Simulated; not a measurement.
# Timings for CKS2: PBE and PBE0

CKS2 has 4 atoms, and is taken here with a charge of +1 and with spin multiplicity 1. A run at the PBE0-D4/def2-SVPD level (101 basis functions) finished in 4.5 s, on 1 thread of an Arm Neoverse V2.

Neighbour distances: K–S 3.52 Å, C–S 1.56 Å. Single point with forces, computed with an electronic-structure code. Settings: def2-SVPD (101 functions). PBE0-D4 took 4.5 s on 1 thread of an Arm Neoverse V2. Result: energy −1433.41065 hartree.

Neighbour distances at the start: K–S 3.81 Å, C–S 1.54 to 1.57 Å. Geometry optimisation, run with an electronic-structure code. Settings: def2-SVP (74 functions). PBE-D4 took 22 s on 2 threads of an Arm Neoverse V1. Result: energy −1433.30198 hartree.

The PBE0-D4/def2-SVPD run was launched with `dft run input.yaml --threads 1 --pin off --max-ram 2560MiB --backend cpu --events-out ev --progress --plain --runs-dir out`.

Each time is the wall time of a single run on a host shared with other jobs, which makes it rough. The program was a development build of December 2026, and later builds may differ in speed. Unless noted, its times include a search for a lower state from other starts. The results hold for the settings shown, and need not be converged.
